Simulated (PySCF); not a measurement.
# What HCTH407 and BHandHLYP cost for C3H2F2

C3H2F2 (SMILES FC1=CC1F) has 7 atoms, and is taken here as neutral and with spin multiplicity 1. An NMR calculation at the BHandHLYP/pcseg-1 level (80 basis functions) needed 3.6 s in PySCF, on 1 thread of an Arm Neoverse V1. Every run below took under a minute.

Neighbour distances: C–F 1.31 to 1.38 Å, C–C 1.30 to 1.50 Å, C–H 1.06 to 1.08 Å. NMR calculations, run with PySCF 2.14.0 (with in-house routines). Settings: density fitting. Hardware for each run: 1 thread of an Arm Neoverse V1.
- HCTH407 (aug-pcSseg-1, 148 functions): 11 s; mean C shielding 74.6 ppm, mean H shielding 26.19 ppm, HOMO–LUMO gap 6.07 eV
- BHandHLYP (pcseg-1, 80 functions; also field gradients): 3.6 s; mean C shielding 87.3 ppm, mean H shielding 26.53 ppm, HOMO–LUMO gap 10.79 eV
- PBE0 (6-31G, 49 functions; continuum solvent, tetrahydrofuran): 2.0 s; mean C shielding 97.9 ppm, mean H shielding 27.19 ppm, HOMO–LUMO gap 8.54 eV

No ratio to HCTH407/aug-pcSseg-1 is drawn for BHandHLYP/pcseg-1 or PBE0/6-31G, since the runs differ in settings.

Times are wall-clock times, each measured once on a host shared with other jobs, which makes it rough. The results hold for the settings shown, and need not be converged.
